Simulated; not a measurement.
# The cost of calculations on AlSiH2O2

AlSiH2O2 has 6 atoms, and is taken here as neutral and with spin multiplicity 2. A run at the r²SCAN-D4/def2-SVP level (74 basis functions) finished in 8.8 s, on 1 thread of an AMD EPYC (Zen 3). Every run below took under ten seconds.

Neighbour distances: Al–Si 2.44 Å, Si–O 1.59 Å, Al–O 1.90 Å, Al–H 1.55 Å. Single points, computed with an electronic-structure code. Settings: unrestricted. Each run used 1 thread of an AMD EPYC (Zen 3).

| Method | Basis | Energy (hartree) | Wall time | Notes |
| --- | --- | --- | --- | --- |
| r²SCAN-D4 | def2-SVP (74 functions) | −683.22057 | 8.8 s | no search from other starts |
| HF | STO-3G (30 functions) | −673.47926 | 5.1 s |  |

No cost ratio is given, since the runs differ in settings. ⟨S²⟩ of the unrestricted determinant reaches 1.10, against 0.75 for a pure spin state. A busy host probably lengthened the run of HF/STO-3G.

The r²SCAN-D4/def2-SVP run was launched with `dft run input.yaml --threads 1 --pin off --max-ram 2610MiB --events-out events.jsonl --progress --plain --runs-dir runs`.

Times are wall-clock times, each measured once on a host shared with other jobs, which makes it rough. The program was a development build of December 2026, and later builds may differ in speed. Unless noted, its times include a search for a lower state from other starts. The results hold for the settings shown, and need not be converged.
